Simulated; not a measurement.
The cost of calculations on C2H5O

C2H5O has 8 atoms, and is taken here with a charge of +1 and with spin multiplicity 1. A run at the CCSD(T)/def2-TZVPP level (163 basis functions) finished in 21 s, on 2 threads of an Arm Neoverse V1. Every run below took under a minute.

Neighbour distances: C–O 1.41 Å, C–C 1.44 Å, O–H 0.98 to 0.99 Å, C–H 1.10 Å. Single points, computed with an electronic-structure code. Settings: def2-TZVPP (163 functions). Each one ran with 2 threads of an Arm Neoverse V1.

Method     Energy (hartree)  Correlation energy (hartree)  HOMO–LUMO gap (eV)  Wall time  Notes
PBE-D4     −153.88955        –                             –                   1.2 s
r²SCAN-D4  −153.98709        –                             –                   2.4 s
B3LYP-D4   −154.08551        –                             –                   1.6 s
PBE0-D4    −153.89790        –                             5.33                1.6 s
ωB97M-V    −154.00983        –                             –                   4.9 s
CCSD(T)    −153.77170        −0.59894                      –                   21 s       3 frozen orbitals

At the same numerical settings on the same kind of machine, r²SCAN-D4 took about 1.9 times as long as PBE-D4, ωB97M-V about 3.9 times and CCSD(T) about 16 times.

The CCSD(T) run was launched with:
    dft run in.yaml --threads 2 --pin off --events-out ev --progress --plain --max-ram 4352MiB

Each time is the wall time of a single run on a shared host, where other jobs can slow it. The program was a development build of December 2026, and later builds may differ in speed. Unless noted, its times include a search for a lower state from other starts. The results hold for the settings shown, and need not be converged.
